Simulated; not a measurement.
# Cs2I at 4 levels of theory: results, times and hardware

Cs2I has 3 atoms, and is taken here with a charge of +1 and with spin multiplicity 1. A run at the CCSD(T)/def2-TZVPP level (122 basis functions) needed 4.5 s, on 4 threads of an Intel Xeon Platinum 8259CL (Cascade Lake), building on an earlier run. Every run below took under ten seconds.

Neighbour distances: Cs–Cs 4.82 Å, Cs–I 3.56 Å. Single points, run with an electronic-structure code. Settings: core potential. Hardware for each run: 4 threads of an Intel Xeon Platinum 8259CL (Cascade Lake).
- PBE-D4 (def2-TZVP, 108 functions; no search from other starts; started from an earlier run): 1.0 s; energy −337.98003 hartree, HOMO–LUMO gap 2.96 eV
- r²SCAN-D4 (def2-TZVP, 108 functions; no search from other starts; started from an earlier run): 1.9 s; energy −338.12275 hartree, HOMO–LUMO gap 3.85 eV
- PBE0-D4 (def2-TZVP, 108 functions): 1.2 s; energy −337.99722 hartree, HOMO–LUMO gap 4.51 eV
- CCSD(T) (def2-TZVPP, 122 functions; 4 frozen orbitals; no search from other starts; started from an earlier run): 4.5 s; energy −337.15918 hartree, correlation energy −0.78661 hartree

No ratio to PBE-D4/def2-TZVP is drawn for r²SCAN-D4/def2-TZVP, PBE0-D4/def2-TZVP or CCSD(T)/def2-TZVPP, because of different settings or a start from an earlier run.

The CCSD(T)/def2-TZVPP run was launched with `dft run in.yaml --threads 4 --pin off --events-out ev --progress --plain --max-ram 3916MiB`.

Each time is the wall time of a single run on a host shared with other jobs, which makes it rough. The times of the program are those of a development build of December 2026. Unless noted, its times include a search for a lower state from other starts. The results hold for the settings shown, and need not be converged.
